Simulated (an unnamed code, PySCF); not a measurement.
# C4H7NOS: results and run times by method

C4H7NOS (SMILES C=C(NC=O)SC) has 14 atoms, and is taken here as neutral and with spin multiplicity 1. A TDDFT calculation at the PBE0/def2-SVPD level (206 basis functions) finished in PySCF.

Neighbour distances include: C–S 1.78 to 1.81 Å, C–O 1.20 Å, C–N 1.36 to 1.40 Å, C–C 1.33 Å. Single points, run with the unnamed code. Each run used 4 threads of an Arm Neoverse V1.
- r²SCAN-D4 (def2-SVP, 137 functions; no search from other starts): 1.8 s; energy −684.26597 hartree
- HF (STO-3G, 46 functions): 0.18 s; energy −674.38996 hartree

No cost ratio is given, since the runs differ in settings.

Neighbour distances include: C–S 1.78 to 1.81 Å, C–O 1.20 Å, C–N 1.36 to 1.40 Å, C–C 1.33 Å. TDDFT calculation with polarisability and fields on a grid, computed with PySCF 2.14.0 (with in-house routines). Settings: def2-SVPD (206 functions); density fitting; PBE0 (6 singlets and 2 triplets). Result: lowest singlet excitation 5.03 eV, HOMO–LUMO gap 5.97 eV.

The r²SCAN-D4/def2-SVP run was launched with `dft run input.yaml --threads 4 --pin off --max-ram 7830MiB --events-out events.jsonl --progress --plain --runs-dir runs`.

Times are wall-clock times, each measured once on a host shared with other jobs, which makes it rough. The times of the unnamed code are those of a development build of December 2026. Unless noted, its times include a search for a lower state from other starts. Results belong to these settings; their convergence is not shown here.
